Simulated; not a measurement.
# The cost of calculations on C13H17LaN2

C13H17LaN2 has 33 atoms, and is taken here with a charge of +1 and with spin multiplicity 2. A run at the B3LYP-D4/def2-TZVP level (607 basis functions) took 10 s, on one NVIDIA H100 GPU and 2 threads of an AMD EPYC 7R13 (Zen 3), building on an earlier run. Every run below took under five minutes.

Neighbour distances include: La–N 2.52 Å, La–C 2.84 to 2.89 Å, C–N 1.33 to 1.44 Å, C–C 1.42 Å. Single points, computed with an electronic-structure code. Settings: def2-TZVP (607 functions); unrestricted; no search from other starts; density fitting; core potential. Each run used one NVIDIA H100 GPU and 2 threads of an AMD EPYC 7R13 (Zen 3).

| Method | Energy (hartree) | Wall time | Notes |
| --- | --- | --- | --- |
| PBE-D4 | −646.03522 | 9.1 s | started from an earlier run |
| B3LYP-D4 | −646.84377 | 10 s | started from an earlier run |
| PBE0-D4 | −646.06698 | 8.6 s |  |

No ratio to PBE-D4 is drawn for B3LYP-D4 or PBE0-D4, because of different settings or a start from an earlier run.

The starting geometry is the same as above. Geometry optimisation, computed with an electronic-structure code. Settings: def2-SVP (327 functions); unrestricted; no search from other starts; core potential. r²SCAN-D4 took 3.3 min on one NVIDIA H100 GPU and 2 threads of an AMD EPYC 7R13 (Zen 3). Result: energy −645.78873 hartree.

The B3LYP-D4/def2-TZVP run was launched with `dft run in.yaml --threads 2 --pin off --events-out ev --progress --plain --max-ram 22528MiB --backend cuda --devices 0, --max-vram 18GiB`.

Each time is the wall time of a single run on a host shared with other jobs, which makes it rough. Other jobs may have used the GPU too. The times of the program are those of a development build of December 2026. Results belong to these settings; their convergence is not shown here.
